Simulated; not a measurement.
# The cost of calculations on Ga11O17Cl

The system is a supercell of composition Ga11O17Cl. A run at the HSE06 level (29 atoms, 1×1×1 shifted k mesh) needed 71 s, on 8 threads of an Intel Xeon Platinum 8488C (Sapphire Rapids), building on an earlier run. Every run below took under five minutes.

Cell: 29 atoms, edges of 9.250, 5.877 and 6.416 Å, angles of 103.3°, 103.9° and 90°, 11.34 Å³ per atom. Single points with forces, run with an electronic-structure code. Settings: a 1×1×1 shifted k mesh; spin-polarised; total moment held. Hardware for each run: 8 threads of an Intel Xeon Platinum 8488C (Sapphire Rapids).
- PBE (plane waves to 550 eV with PAW (an earlier set)): 6.3 s; gap 0.16 eV, largest force 0.020 eV/Å, net moment 2.00 μB
- r²SCAN (plane waves to 500 eV with PAW (an earlier set)): 7.8 s; gap 0.51 eV, largest force 0.758 eV/Å, net moment 2.00 μB
- HSE06 (plane waves to 420 eV with PAW (an earlier set); started from an earlier run; also populations, field gradients and analysis of states): 71 s; gap 1.80 eV, largest force 1.342 eV/Å, net moment 2.00 μB

No ratio to PBE is drawn for r²SCAN or HSE06, since the runs differ in settings. At one k point in this cell, the results of HSE06 may be off.

The HSE06 run was launched with `dft run input.yaml --threads 8 --pin off --max-ram 18841MiB --backend cpu --events-out ev --progress --plain --runs-dir out`.

Each time is the wall time of a single run on a shared host, where other jobs can slow it. The program was a development build of December 2026, and later builds may differ in speed. With spin, its times can include a search for a lower state. Gaps lie between the cell's highest filled and lowest empty level on the k mesh. The 1×1×1 mesh is coarse, and a denser one would cost more. Results belong to these settings; their convergence is not shown here.
